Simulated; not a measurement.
# How long does CCSD(T) take for C5H8S?

C5H8S (SMILES CC1=CCCS1) has 14 atoms, and is taken here as neutral and with spin multiplicity 1. A run at the CCSD(T)/def2-SVP level (128 basis functions) finished in 8.4 s, on 2 threads of an Intel Xeon 6975P-C (Granite Rapids). Every run below took under ten seconds.

Neighbour distances: C–S 1.79 to 1.85 Å, C–C 1.34 to 1.54 Å, C–H 1.09 to 1.11 Å. Single points, computed with an electronic-structure code. Each one ran with 2 threads of an Intel Xeon 6975P-C (Granite Rapids).
- PBE0 (def2-SVPD, 191 functions; also forces): 4.2 s; energy −592.90173 hartree, HOMO–LUMO gap 6.10 eV, dipole 1.48 D
- MP2 (def2-TZVPP, 309 functions; 10 frozen orbitals): 7.2 s; energy −592.60246 hartree, correlation energy −1.00847 hartree
- CCSD(T) (def2-SVP, 128 functions; 10 frozen orbitals): 8.4 s; energy −592.15492 hartree, correlation energy −0.91272 hartree

No ratio to PBE0/def2-SVPD is drawn for MP2/def2-TZVPP or CCSD(T)/def2-SVP, since the runs differ in settings.

Another geometry was used too. Neighbour distances: C–S 1.77 to 1.83 Å, C–C 1.33 to 1.53 Å, C–H 1.08 to 1.10 Å. Single point, computed with an electronic-structure code. Settings: def2-SVP (128 functions); no search from other starts. r²SCAN-D4 took 1.4 s on 2 threads of an Intel Xeon 6975P-C (Granite Rapids). Result: energy −593.11038 hartree.

The CCSD(T)/def2-SVP run was launched with `dft run input.yaml --threads 2 --pin off --max-ram 4350MiB --events-out events.jsonl --progress --plain --runs-dir runs`.

Each time is the wall time of a single run on a host shared with other jobs, which makes it rough. The program was a development build of December 2026, and later builds may differ in speed. Unless noted, its times include a search for a lower state from other starts. The results hold for the settings shown, and need not be converged.
